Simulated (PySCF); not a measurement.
# How long does B3LYP take for C7H10Si?

C7H10Si (SMILES C1=CC(C2CC2)=C[SiH2]1) has 18 atoms, and is taken here as neutral and with spin multiplicity 1. An NMR calculation at the B3LYP/pcSseg-1 level (193 basis functions) took 22 s in PySCF, on 1 thread of an Arm Neoverse V2. Every run below took under a minute.

Neighbour distances: Si–C 1.86 to 1.87 Å, C–C 1.35 to 1.51 Å, Si–H 1.50 Å, C–H 1.09 to 1.10 Å. NMR calculations, run with PySCF 2.14.0 (with in-house routines). Settings: pcSseg-1 (193 functions); density fitting. Hardware for each run: 1 thread of an Arm Neoverse V2.
- B3LYP: 22 s; mean C shielding 88.2 ppm, mean H shielding 28.19 ppm, HOMO–LUMO gap 4.60 eV
- PBE0 (continuum solvent, acetonitrile): 23 s; mean C shielding 93.2 ppm, mean H shielding 27.85 ppm, HOMO–LUMO gap 4.98 eV

No cost ratio is given, since the runs differ in settings.

Times are wall-clock times, each measured once on a shared host, where other jobs can slow it. The results hold for the settings shown, and need not be converged.
